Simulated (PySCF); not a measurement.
# C10H6F4N2O: results and run times by method

C10H6F4N2O (SMILES CC1=Nc2c(F)c(F)c(F)c(F)c2NC(=O)C1) has 23 atoms, and is taken here as neutral and with spin multiplicity 1. An NMR calculation at the B3LYP/pcSseg-1 level (319 basis functions) took 3.8 min in PySCF, on 1 thread of an Intel Xeon Platinum 8259CL (Cascade Lake). Every run below took under ten minutes.

Neighbour distances include: C–F 1.34 to 1.35 Å, C–O 1.20 Å, C–N 1.27 to 1.39 Å, C–C 1.38 to 1.52 Å. NMR calculations, computed with PySCF 2.14.0 (with in-house routines). Settings: pcSseg-1 (319 functions); density fitting. Hardware for each run: 1 thread of an Intel Xeon Platinum 8259CL (Cascade Lake).
- PBE: 5.9 min; mean C shielding 59.4 ppm, mean H shielding 28.25 ppm, HOMO–LUMO gap 3.40 eV
- B3LYP: 3.8 min; mean C shielding 55.5 ppm, mean H shielding 28.45 ppm, HOMO–LUMO gap 4.96 eV
- PBE0: 4.8 min; mean C shielding 61.9 ppm, mean H shielding 28.29 ppm, HOMO–LUMO gap 5.35 eV

No ratio to PBE is drawn for B3LYP or PBE0, because of possibly different loads on the hosts. A busy host probably lengthened the runs of PBE, B3LYP and PBE0.

Times are wall-clock times, each measured once on a shared host, where other jobs can slow it. The results hold for the settings shown, and need not be converged.
